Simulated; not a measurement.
# The cost of calculations on Si5S9

Si5S9 has 14 atoms, and is taken here with a charge of −1 and with spin multiplicity 2. A run at the PBE0-D4/def2-SVP level (252 basis functions) needed 38 s, on 4 threads of an Arm Neoverse V2. Every run below took under a minute.

Neighbour distances: S–S 2.14 Å, Si–S 1.96 to 2.56 Å. Single points, run with an electronic-structure code. Settings: def2-SVP (252 functions); unrestricted; no search from other starts. Hardware for each run: 4 threads of an Arm Neoverse V2.
- PBE-D4 (started from an earlier run): 17 s; energy −5027.91858 hartree
- PBE0-D4: 38 s; energy −5028.31109 hartree

No ratio is drawn from the two times, since the runs differ in settings.

The PBE0-D4 run was launched with `dft run in.yaml --threads 4 --pin off --events-out ev --progress --plain --max-ram 6963MiB`.

Each time is the wall time of a single run on a shared host, where other jobs can slow it. The times of the program are those of a development build of December 2026. The results hold for the settings shown, and need not be converged.
